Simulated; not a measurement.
# C3H8O2SeSi: results and run times by method

C3H8O2SeSi (SMILES C[Si]1([SeH])OCCO1) has 15 atoms, and is taken here as neutral and with spin multiplicity 1. A run at the CCSD(T)/def2-SVP level (160 basis functions) took 61 s, on 4 threads of an Arm Neoverse V1. Every run below took under five minutes.

Neighbour distances include: Si–Se 2.27 Å, Si–O 1.68 Å, Si–C 1.85 Å, C–O 1.41 to 1.42 Å. Single points, computed with an electronic-structure code. Each one ran with 4 threads of an Arm Neoverse V1.

| Method | Basis | Energy (hartree) | Correlation energy (hartree) | Wall time | Notes |
| --- | --- | --- | --- | --- | --- |
| MP2 | def2-TZVPP (357 functions) | −2958.37973 | −1.36759 | 16 s | 19 frozen orbitals |
| CCSD(T) | def2-SVP (160 functions) | −2957.47961 | −1.19572 | 61 s | 19 frozen orbitals |

No ratio is drawn from the two times, since the runs differ in settings.

Another geometry was used too. Neighbour distances include: Si–Se 2.27 Å, Si–O 1.64 Å, Si–C 1.89 Å, C–O 1.40 Å. Single point, run with an electronic-structure code. Settings: def2-SVP (160 functions); no search from other starts. r²SCAN-D4 took 2.5 s on 4 threads of an Arm Neoverse V1. Result: energy −2959.97111 hartree.

The CCSD(T)/def2-SVP run was launched with `dft run input.yaml --threads 4 --pin off --max-ram 7830MiB --events-out events.jsonl --progress --plain --runs-dir runs`.

Times are wall-clock times, each measured once on a host shared with other jobs, which makes it rough. The times of the program are those of a development build of December 2026. Unless noted, its times include a search for a lower state from other starts. The results hold for the settings shown, and need not be converged.
